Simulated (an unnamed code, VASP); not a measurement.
# What r²SCAN cost for SrLa2S4

The system is a crystal of composition SrLa2S4. A relaxation of cell and atoms at the r²SCAN+rVV10 level (7 atoms, 6×6×6 k mesh) finished in 1.9 min in the unnamed code, on 4 threads of an Arm Neoverse V1.

Starting cell: 7 atoms, space group I-42m, edges of 8.251 Å, angles of 134.9°, 134.9° and 65.7°, 39.65 Å³ per atom. Relaxation of cell and atoms, run with the unnamed code. Settings: plane waves to 500 eV with PAW; a 6×6×6 k mesh; no spin polarisation. r²SCAN+rVV10 took 1.9 min on 4 threads of an Arm Neoverse V1. Result: relaxed volume 40.05 Å³/atom, gap 3.07 eV.

The cell is the same as at the start above. Single point with forces and stress, run with VASP 6.6.1. Settings: plane waves to 500 eV with PAW (La, S, Sr_sv); a 6×6×6 k mesh; no spin polarisation; PBEsol. Result: gap 2.70 eV, pressure 0.0 GPa, largest force 0.027 eV/Å.

The r²SCAN+rVV10 run was launched with `dft run input.yaml --threads 4 --pin off --max-ram 4608MiB --backend cpu --events-out ev --progress --plain --runs-dir out`.

Each time is the wall time of a single run on a shared host, where other jobs can slow it. The times of the unnamed code are those of a development build of December 2026. Gaps are read on the k mesh, which can miss the band edges. Results belong to these settings; their convergence is not shown here.
